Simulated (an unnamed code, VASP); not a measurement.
# How long does r²SCAN take for Co?

The system is a crystal of composition Co. A relaxation of cell and atoms at the r²SCAN level (1 atom, 10×10×10 k mesh) took 25 s in the unnamed code, on 1 thread of an Arm Neoverse V2.

Starting cell: 1 atom, space group I4/mmm, edges of 2.387 Å, angles of 108°, 108° and 112.4°, 10.45 Å³ per atom. Relaxation of cell and atoms, run with the unnamed code. Further output: populations. Settings: plane waves to 500 eV with PAW; a 10×10×10 k mesh; spin-polarised. r²SCAN took 25 s on 1 thread of an Arm Neoverse V2. Result: relaxed volume 10.87 Å³/atom, no gap, net moment 1.82 μB.

Starting cell: 4 atoms, space group Cmce, edges of 3.715, 3.715 and 3.781 Å, angles of 90°, 90° and 118.9°, 11.42 Å³ per atom. Relaxation of cell and atoms, computed with VASP 6.6.1. Further output: populations. Settings: plane waves to 600 eV with PAW (Co); a 6×6×4 k mesh; spin-polarised; PBEsol. Result: relaxed volume 11.25 Å³/atom, no gap, net moment 5.88 μB.

The r²SCAN run was launched with `dft run input.yaml --threads 1 --pin off --max-ram 2560MiB --backend cpu --events-out ev --progress --plain --runs-dir out`.

Each time is the wall time of a single run on a shared host, where other jobs can slow it. The unnamed code was a development build of December 2026, and later builds may differ in speed. With spin, its times can include a search for a lower state. Some runs may not have reached the lowest state. Results belong to these settings; their convergence is not shown here.
